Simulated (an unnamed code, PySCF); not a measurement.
# The cost of calculations on CH9FOSi3

CH9FOSi3 (SMILES C[SiH2]O[SiH](F)[SiH3]) has 15 atoms, and is taken here as neutral and with spin multiplicity 1. A run at the CCSD(T)/def2-SVP level (141 basis functions) finished in 25 s in the unnamed code, on 4 threads of an Arm Neoverse V1.

Neighbour distances include: Si–Si 2.34 Å, Si–F 1.63 Å, Si–O 1.64 to 1.67 Å, Si–C 1.86 Å. Single points, computed with the unnamed code. Each run used 4 threads of an Arm Neoverse V1.

| Method | Basis | Energy (hartree) | Correlation energy (hartree) | Wall time | Notes |
| --- | --- | --- | --- | --- | --- |
| MP2 | def2-TZVPP (345 functions) | −1085.54465 | −1.03124 | 13 s | 18 frozen orbitals |
| CCSD(T) | def2-SVP (141 functions) | −1084.82072 | −0.89849 | 25 s | 18 frozen orbitals |

No cost ratio is given, since the runs differ in settings.

Another geometry was used too. Neighbour distances include: Si–Si 2.29 Å, Si–F 1.62 Å, Si–O 1.61 to 1.63 Å, Si–C 1.90 Å. NMR calculation with field gradients, computed with PySCF 2.14.0 (with in-house routines). Settings: pcSseg-1 (168 functions); density fitting; PBE0. Result: mean C shielding 186.7 ppm, mean H shielding 28.72 ppm, HOMO–LUMO gap 7.84 eV.

Another geometry was used too. Neighbour distances include: Si–Si 2.29 Å, Si–F 1.62 Å, Si–O 1.61 to 1.63 Å, Si–C 1.89 Å. Single point, run with the unnamed code. Settings: def2-SVP (141 functions); no search from other starts. r²SCAN-D4 took 2.4 s on 4 threads of an Arm Neoverse V1. Result: energy −1086.57582 hartree.

The CCSD(T)/def2-SVP run was launched with `dft run input.yaml --threads 4 --pin off --max-ram 7830MiB --events-out events.jsonl --progress --plain --runs-dir runs`.

Each time is the wall time of a single run on a shared host, where other jobs can slow it. The times of the unnamed code are those of a development build of December 2026. Unless noted, its times include a search for a lower state from other starts. Results belong to these settings; their convergence is not shown here.
